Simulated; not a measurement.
# How long does r²SCAN take for BSiHF?

BSiHF (SMILES B=[Si+]F) has 4 atoms, and is taken here with a charge of +1 and with spin multiplicity 1. A run at the r²SCAN-D4/def2-SVP level (51 basis functions) finished in 2.0 s, on 1 thread of an AMD EPYC (Zen 3). Every run below took under ten seconds.

Neighbour distances: Si–F 1.56 Å, B–Si 1.82 Å, B–H 1.16 Å. Single points, computed with an electronic-structure code. Each run used 1 thread of an AMD EPYC (Zen 3).

| Method | Basis | Energy (hartree) | HOMO–LUMO gap (eV) | Wall time | Notes |
| --- | --- | --- | --- | --- | --- |
| r²SCAN-D4 | def2-SVP (51 functions) | −414.04369 | 0.14 | 2.0 s | no search from other starts |
| HF | STO-3G (20 functions) | −408.18725 | – | 0.43 s |  |

No cost ratio is given, since the runs differ in settings.

The r²SCAN-D4/def2-SVP run was launched with `dft run input.yaml --threads 1 --pin off --max-ram 2610MiB --events-out events.jsonl --progress --plain --runs-dir runs`.

Each time is the wall time of a single run on a shared host, where other jobs can slow it. The times of the program are those of a development build of December 2026. Unless noted, its times include a search for a lower state from other starts. The results hold for the settings shown, and need not be converged.
